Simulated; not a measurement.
# The cost of calculations on Hf16O33

The system is a supercell of composition Hf16O33 with a charge of −2 per cell. A run at the HSE06 level (49 atoms, 1×1×1 shifted k mesh) took 22 s, on one NVIDIA H100 GPU and 4 threads of an AMD EPYC 7R13 (Zen 3). Every run below took under a minute.

Cell: 49 atoms, edges of 10.192, 10.353 and 5.271 Å, angles of 90°, 99.6° and 90°, 11.19 Å³ per atom. Single points with forces, populations and analysis of states, run with an electronic-structure code. Settings: a 1×1×1 shifted k mesh; no spin polarisation; symmetry off. Each one ran with one NVIDIA H100 GPU and 4 threads of an AMD EPYC 7R13 (Zen 3).
- r²SCAN (plane waves to 500 eV with PAW): 4.8 s; gap 4.28 eV, largest force 0.108 eV/Å
- HSE06 (plane waves to 420 eV with PAW): 22 s; gap 5.44 eV, largest force 0.192 eV/Å

No ratio is drawn from the two times, since the runs differ in settings.

The HSE06 run was launched with `dft run in.yaml --threads 4 --pin off --max-ram 42750MiB --runs-dir r --events-out ev --progress --plain --backend cuda --devices 0, --max-vram 37GiB`.

Times are wall-clock times, each measured once on a host shared with other jobs, which makes it rough. Other jobs may have used the GPU too. The program was a development build of December 2026, and later builds may differ in speed. Gaps lie between the cell's highest filled and lowest empty level on the k mesh. The 1×1×1 mesh is coarse, and a denser one would cost more. The results hold for the settings shown, and need not be converged.
